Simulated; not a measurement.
# What HF and r²SCAN cost for CH4AlMg

CH4AlMg (SMILES [CH2]1[MgH][AlH]1) has 7 atoms, and is taken here as neutral and with spin multiplicity 2. A run at the r²SCAN-D4/def2-SVP level (70 basis functions) took 3.9 s, on 1 thread of an Arm Neoverse V1. Every run below took under ten seconds.

Neighbour distances include: Mg–Al 2.72 Å, Al–C 1.94 Å, Mg–C 2.19 Å, Al–H 1.65 Å. Single points, run with an electronic-structure code. Settings: unrestricted. Each run used 1 thread of an Arm Neoverse V1.
- r²SCAN-D4 (def2-SVP, 70 functions; no search from other starts): 3.9 s; energy −482.66574 hartree
- HF (STO-3G, 27 functions): 0.20 s; energy −475.67822 hartree

No cost ratio is given, since the runs differ in settings.

The r²SCAN-D4/def2-SVP run was launched with `dft run input.yaml --threads 1 --pin off --max-ram 2610MiB --events-out events.jsonl --progress --plain --runs-dir runs`.

Times are wall-clock times, each measured once on a host shared with other jobs, which makes it rough. The times of the program are those of a development build of December 2026. Unless noted, its times include a search for a lower state from other starts. The results hold for the settings shown, and need not be converged.
